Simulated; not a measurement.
# Timings for C5H6F3P: r²SCAN and PBE0

C5H6F3P (SMILES FC(F)(F)P1CC=CC1) has 15 atoms, and is taken here as neutral and with spin multiplicity 3, which need not be its ground state. A run at the PBE0/def2-SVPD level (241 basis functions) took 10 s, on 4 threads of an Arm Neoverse V2. Every run below took under a minute.

Neighbour distances: C–P 1.87 to 1.89 Å, C–F 1.34 Å, C–C 1.34 to 1.50 Å, C–H 1.09 to 1.10 Å. Single point, computed with an electronic-structure code. Settings: def2-SVPD (241 functions); unrestricted. PBE0 took 10 s on 4 threads of an Arm Neoverse V2. Result: energy −833.77771 hartree.

Another geometry was used too. Neighbour distances: C–P 1.86 to 1.90 Å, C–F 1.34 Å, C–C 1.32 to 1.50 Å, C–H 1.08 to 1.09 Å. Single point, computed with an electronic-structure code. Settings: def2-SVP (160 functions); unrestricted; no search from other starts. r²SCAN-D4 took 4.8 s on 4 threads of an Arm Neoverse V2. Result: energy −834.11742 hartree.

The PBE0/def2-SVPD run was launched with `dft run input.yaml --threads 4 --pin off --max-ram 7830MiB --events-out events.jsonl --progress --plain --runs-dir runs`.

Each time is the wall time of a single run on a shared host, where other jobs can slow it. The times of the program are those of a development build of December 2026. Unless noted, its times include a search for a lower state from other starts. Results belong to these settings; their convergence is not shown here.
